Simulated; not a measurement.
Timings for C24H10S8: PBE, PBE0 and more

C24H10S8 (SMILES c1cc2sc(-c3cc4sc(-c5cc6sc(-c7cc8sccc8s7)cc6s5)cc4s3)cc2s1) has 42 atoms, and is taken here as neutral and with spin multiplicity 3, which need not be its ground state. A run at the PBE0-D4/def2-SVP level (530 basis functions) needed 23 s, on one NVIDIA H100 GPU and 2 threads of an AMD EPYC 7R13 (Zen 3). Every run below took under a minute.

Neighbour distances: C–S 1.73 to 1.76 Å, C–C 1.38 to 1.44 Å, C–H 1.09 Å. Single points, run with an electronic-structure code. Settings: unrestricted. Each one ran with one NVIDIA H100 GPU and 2 threads of an AMD EPYC 7R13 (Zen 3).

Method   Basis                     Energy (hartree)  Wall time  Notes
LDA      STO-3G (202 functions)    −4040.20980       25 s       also forces
PBE-D4   def2-SVP (530 functions)  −4102.01632       21 s       no search from other starts; density fitting; started from an earlier run
PBE0-D4  def2-SVP (530 functions)  −4102.29690       23 s       no search from other starts; density fitting

No ratio to PBE-D4/def2-SVP is drawn for PBE0-D4/def2-SVP, since the runs differ in settings. A busy host probably lengthened the runs of PBE-D4/def2-SVP and PBE0-D4/def2-SVP.

The PBE0-D4/def2-SVP run was launched with:
    dft run in.yaml --threads 2 --pin off --events-out ev --progress --plain --max-ram 32768MiB --backend cuda --devices 0, --max-vram 18GiB

Each time is the wall time of a single run on a shared host, where other jobs can slow it. Other jobs may have used the GPU too. The program was a development build of December 2026, and later builds may differ in speed. Unless noted, its times include a search for a lower state from other starts. Results belong to these settings; their convergence is not shown here.
